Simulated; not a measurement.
# Timings for CH2BrSi: PBE, CCSD(T) and more

CH2BrSi has 5 atoms, and is taken here with a charge of +1 and with spin multiplicity 1. A run at the CCSD(T)/def2-TZVPP level (149 basis functions) took 23 s, on 2 threads of an Arm Neoverse V1.

Neighbour distances: Si–Br 2.36 Å, C–Br 2.00 Å, Si–C 1.88 Å, C–H 1.09 Å. Single points, run with an electronic-structure code. Settings: def2-TZVPP (149 functions). Each one ran with 2 threads of an Arm Neoverse V1.
- PBE-D4: 1.6 s; energy −2902.07061 hartree
- r²SCAN-D4: 3.2 s; energy −2902.58009 hartree
- B3LYP-D4: 2.4 s; energy −2902.70461 hartree
- PBE0-D4: 2.3 s; energy −2902.18517 hartree, HOMO–LUMO gap 5.23 eV
- ωB97M-V: 7.0 s; energy −2902.47381 hartree
- CCSD(T) (15 frozen orbitals): 23 s; energy −2900.66588 hartree, correlation energy −0.57154 hartree

With matching settings and hardware, r²SCAN-D4 took about 2.0 times as long as PBE-D4, ωB97M-V about 4.4 times and CCSD(T) about 14 times.

The CCSD(T) run was launched with `dft run in.yaml --threads 2 --pin off --events-out ev --progress --plain --max-ram 4352MiB`.

Each time is the wall time of a single run on a host shared with other jobs, which makes it rough. The program was a development build of December 2026, and later builds may differ in speed. Unless noted, its times include a search for a lower state from other starts. Results belong to these settings; their convergence is not shown here.
